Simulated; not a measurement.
What PBE and HSE06 cost for Si64C64N

The system is a supercell of composition Si64C64N. A run at the HSE06 level (129 atoms, 1×1×1 shifted k mesh) needed 94 s, on one NVIDIA H100 GPU and 4 threads of an AMD EPYC 7R13 (Zen 3), building on an earlier run. Every run below took under five minutes.

Cell: 129 atoms, edges of 12.388 Å, angles of 60°, 10.42 Å³ per atom. Single points with forces, computed with an electronic-structure code. Settings: spin-polarised; total moment held. Hardware for each run: one NVIDIA H100 GPU and 4 threads of an AMD EPYC 7R13 (Zen 3).

Method  Basis                         k mesh         Gap (eV)  Largest force (eV/Å)  Net moment (μB)  Wall time  Notes
PBE     PAW (an earlier set), 420 eV  2×2×2 shifted  0.46      0.185                 1.00             32 s       started from an earlier run; also populations, field gradients and analysis of states
r²SCAN  PAW (an earlier set), 500 eV  2×2×2 shifted  0.98      0.483                 1.00             15 s
HSE06   PAW (an earlier set), 420 eV  1×1×1 shifted  1.76      0.321                 1.00             94 s       started from an earlier run; also populations, field gradients and analysis of states

No ratio to PBE is drawn for r²SCAN or HSE06, since the runs differ in settings.

Each time is the wall time of a single run on a host shared with other jobs, which makes it rough. Other jobs may have used the GPU too. The program was a development build of December 2026, and later builds may differ in speed. With spin, its times can include a search for a lower state. Gaps lie between the cell's highest filled and lowest empty level on the k mesh. Results belong to these settings; their convergence is not shown here.
